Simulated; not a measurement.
How long does RPA@PBE take for GeNO?

GeNO has 3 atoms, and is taken here as neutral and with spin multiplicity 2. A run at the RPA@PBE/cc-pVDZ level (55 basis functions) needed 27 s, on 1 thread of an Arm Neoverse V1. Every run below took under five minutes.

Neighbour distances: Ge–O 1.65 Å, Ge–N 2.01 Å. Single points, run with an electronic-structure code. Settings: unrestricted. Each one ran with 1 thread of an Arm Neoverse V1.

Method   Basis                   Energy (hartree)  Correlation energy (hartree)  Wall time  Notes
PBE      cc-pVDZ (55 functions)  −2206.33533       –                             17 s
revPBE   cc-pVDZ (55 functions)  −2206.59448       –                             17 s
r²SCAN   cc-pVDZ (55 functions)  −2206.70803       –                             58 s
HF       cc-pVDZ (55 functions)  −2204.53282       –                             12 s
B3LYP    cc-pVDZ (55 functions)  −2206.82301       –                             20 s
PBE0     cc-pVDZ (55 functions)  −2206.37220       –                             19 s
ωB97M-V  cc-pVDZ (55 functions)  −2206.62176       –                             75 s
B2PLYP   cc-pVDZ (55 functions)  −2206.24684       –                             34 s       16 frozen orbitals
MP2      6-31G* (65 functions)   −2204.57949       −0.30919                      35 s       16 frozen orbitals; also forces
RPA@PBE  cc-pVDZ (55 functions)  −2205.07108       −0.62285                      27 s       16 frozen orbitals

No ratio to PBE/cc-pVDZ is drawn for the higher levels, because of different settings or searches for a lower state. ⟨S²⟩ of the unrestricted determinant reaches 1.78, against 0.75 for a pure spin state.

The RPA@PBE/cc-pVDZ run was launched with:
    dft run in.yaml --threads 1 --pin off --events-out ev --progress --plain --max-ram 2393MiB

Each time is the wall time of a single run on a host shared with other jobs, which makes it rough. The program was a development build of December 2026, and later builds may differ in speed. Unless noted, its times include a search for a lower state from other starts. Results belong to these settings; their convergence is not shown here.
